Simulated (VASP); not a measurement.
Timings for Li16Br13Cl3: PBEsol and HSE06

The system is a periodic cell of composition Li16Br13Cl3. A run at the HSE06 level (64 atoms, 1×1×1 k mesh) finished in 11 min in VASP, on one NVIDIA H100 GPU and 1 MPI rank on an AMD EPYC 7R13 (Zen 3).

Cell: 64 atoms, space group P1, edges of 10.700 Å, angles of 90°, 19.14 Å³ per atom. Single points with forces and stress, computed with VASP 6.6.1. Settings: plane waves to 520 eV with PAW (Br, Cl, Li_sv); no spin polarisation.

Method  k mesh         Gap (eV)  Largest force (eV/Å)  Wall time  Hardware                                               Notes
PBEsol  1×1×1 shifted  5.62      0.013                 51 min     1 MPI rank, Intel Xeon Platinum 8259CL (Cascade Lake)  symmetry off
HSE06   1×1×1          6.50      0.115                 11 min     1 × NVIDIA H100 + 1 MPI rank, AMD EPYC 7R13 (Zen 3)    PRECFOCK = Fast

No ratio is drawn from the two times, since the runs differ in hardware and settings. The time of HSE06 includes a first step with PBE, which took 93 s.

Each step of the HSE06 run was launched with:
    mpirun -np 1 vasp_gam > vasp.out

Each time is the wall time of a single run on a shared host, where other jobs can slow it. Other jobs may have used the GPU too. Gaps are read on the k mesh, which can miss the band edges. Results belong to these settings; their convergence is not shown here.
